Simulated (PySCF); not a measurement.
# How long does BHandHLYP take for C8H12O2?

C8H12O2 (SMILES C=COC1COC(C=C)C1) has 22 atoms, and is taken here as neutral and with spin multiplicity 1. An NMR calculation at the BHandHLYP/6-31G* level (164 basis functions) needed 25 s in PySCF, on 1 thread of an Arm Neoverse V2. Every run below took under a minute.

Neighbour distances: C–O 1.35 to 1.42 Å, C–C 1.32 to 1.55 Å, C–H 1.07 to 1.11 Å. NMR calculations, run with PySCF 2.14.0 (with in-house routines). Settings: 6-31G* (164 functions); density fitting. Each one ran with 1 thread of an Arm Neoverse V2.

| Method | Mean C shielding (ppm) | Mean H shielding (ppm) | HOMO–LUMO gap (eV) | Wall time |
| --- | --- | --- | --- | --- |
| KT2 | 107.1 | 27.95 | 4.90 | 38 s |
| BHandHLYP | 104.5 | 28.21 | 9.56 | 25 s |

On like hardware and at like settings, BHandHLYP took about 0.65 times as long as KT2. A ratio under one can come from fewer iterations or a quieter host.

Times are wall-clock times, each measured once on a shared host, where other jobs can slow it. The results hold for the settings shown, and need not be converged.
